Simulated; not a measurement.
# Li4GeN2 at 2 levels of theory: results, times and hardware

The system is a crystal of composition Li4GeN2. A run at the r²SCAN level (7 atoms, 12×12×12 k mesh) took 50 s, on 1 thread of an Intel Xeon 6975P-C (Granite Rapids). Every run below took under five minutes.

Cell: 7 atoms, space group Imm2, edges of 5.828 Å, angles of 146.2°, 61.5° and 130.2°, 11.89 Å³ per atom. Single points with forces and stress, run with an electronic-structure code. Settings: a 12×12×12 k mesh; no spin polarisation. Each run used 1 thread of an Intel Xeon 6975P-C (Granite Rapids).
- PBE (plane waves to 420 eV with PAW; also bands on a path, DOS, Bader charges, populations and fields on a grid): 2.4 min; no gap, pressure 0.0 GPa, largest force 0.008 eV/Å
- r²SCAN (plane waves to 500 eV with PAW): 50 s; no gap, pressure −1.9 GPa, largest force 0.380 eV/Å

No ratio is drawn from the two times, since the runs differ in settings.

The r²SCAN run was launched with `dft run input.yaml --threads 1 --pin off --max-ram 2560MiB --backend cpu --events-out ev --progress --plain --runs-dir out`.

Each time is the wall time of a single run on a shared host, where other jobs can slow it. The times of the program are those of a development build of December 2026. The results hold for the settings shown, and need not be converged.
